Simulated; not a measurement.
# The cost of calculations on C3H8N

C3H8N (SMILES C[CH][CH]N.[H]) has 12 atoms, and is taken here as neutral and with spin multiplicity 2. A run at the r²SCAN-D4/def2-SVP level (96 basis functions) finished in 1.7 s, on 2 threads of an Intel Xeon 6975P-C (Granite Rapids).

Neighbour distances: C–N 1.37 Å, C–C 1.34 to 1.50 Å, N–H 1.00 Å, C–H 1.08 to 1.09 Å. No bond of normal length joins C3H7N and H, which come within 2.05 Å. Single points, run with an electronic-structure code. Settings: unrestricted. Each one ran with 2 threads of an Intel Xeon 6975P-C (Granite Rapids).
- r²SCAN-D4 (def2-SVP, 96 functions; no search from other starts): 1.7 s; energy −173.52831 hartree
- HF (STO-3G, 28 functions): 0.16 s; energy −170.43117 hartree

No ratio is drawn from the two times, since the runs differ in settings. ⟨S²⟩ of the unrestricted determinant reaches 0.98, against 0.75 for a pure spin state.

The r²SCAN-D4/def2-SVP run was launched with `dft run input.yaml --threads 2 --pin off --max-ram 4350MiB --events-out events.jsonl --progress --plain --runs-dir runs`.

Each time is the wall time of a single run on a host shared with other jobs, which makes it rough. The times of the program are those of a development build of December 2026. Unless noted, its times include a search for a lower state from other starts. The results hold for the settings shown, and need not be converged.
